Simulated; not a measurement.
# The cost of calculations on Si6H3

Si6H3 has 9 atoms, and is taken here with a charge of +1 and with spin multiplicity 3, which need not be its ground state. A run at the PBE0-D4/def2-TZVP level (240 basis functions) took 25 s, on 4 threads of an Arm Neoverse V2. Every run below took under a minute.

Neighbour distances: Si–Si 2.31 to 2.70 Å, Si–H 1.48 to 1.49 Å. Single points, run with an electronic-structure code. Settings: def2-TZVP (240 functions); unrestricted; no search from other starts. Each run used 4 threads of an Arm Neoverse V2.

| Method | Energy (hartree) | Wall time | Notes |
| --- | --- | --- | --- |
| PBE-D4 | −1737.61271 | 14 s | started from an earlier run |
| r²SCAN-D4 | −1738.30845 | 35 s | started from an earlier run |
| PBE0-D4 | −1737.75360 | 25 s |  |

No ratio to PBE-D4 is drawn for r²SCAN-D4 or PBE0-D4, because of different settings or a start from an earlier run.

The PBE0-D4 run was launched with `dft run in.yaml --threads 4 --pin off --events-out ev --progress --plain --max-ram 4787MiB`.

Each time is the wall time of a single run on a shared host, where other jobs can slow it. The times of the program are those of a development build of December 2026. The results hold for the settings shown, and need not be converged.
